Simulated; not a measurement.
The cost of calculations on C2H7N3Si

C2H7N3Si has 13 atoms, and is taken here as neutral and with spin multiplicity 1. A run at the CCSD(T)/def2-TZVPP level (295 basis functions) took 18 min, on 4 threads of an Arm Neoverse V1.

Neighbour distances include: Si–N 1.73 Å, C–N 1.29 to 1.49 Å, C–C 1.89 Å, Si–H 1.48 to 1.49 Å. Single points, run with an electronic-structure code. Each run used 4 threads of an Arm Neoverse V1.

Method     Basis                       Energy (hartree)  Correlation energy (hartree)  HOMO–LUMO gap (eV)  Dipole (D)  Wall time  Notes
PBE-D4     def2-TZVPP (295 functions)  −533.81789        –                             4.80                2.33        4.0 s      also forces
r²SCAN-D4  def2-TZVPP (295 functions)  −534.09201        –                             5.47                2.39        7.0 s      also forces
PBE0-D4    def2-TZVPP (295 functions)  −533.85860        –                             6.88                –           4.2 s
ωB97M-V    def2-TZVPP (295 functions)  −534.13974        –                             10.73               2.43        17 s       also forces
ωB97X-V    def2-TZVPP (295 functions)  −534.13593        –                             11.17               –           11 s
B2PLYP     def2-TZVPP (295 functions)  −533.93390        –                             –                   –           9.0 s      10 frozen orbitals
MP2        def2-QZVPP (565 functions)  −533.32404        −1.12766                      –                   –           46 s       10 frozen orbitals
CCSD(T)    def2-TZVPP (295 functions)  −533.31681        −1.14091                      –                   –           18 min     10 frozen orbitals

At the same numerical settings on the same kind of machine, r²SCAN-D4/def2-TZVPP took about 1.7 times as long as PBE-D4/def2-TZVPP, and ωB97M-V/def2-TZVPP about 4.1 times. No ratio to PBE-D4/def2-TZVPP is drawn for the other higher levels, since the runs differ in settings.

The CCSD(T)/def2-TZVPP run was launched with:
    dft run in.yaml --threads 4 --pin off --events-out ev --progress --plain --max-ram 10444MiB

Each time is the wall time of a single run on a shared host, where other jobs can slow it. The program was a development build of December 2026, and later builds may differ in speed. Unless noted, its times include a search for a lower state from other starts. Results belong to these settings; their convergence is not shown here.
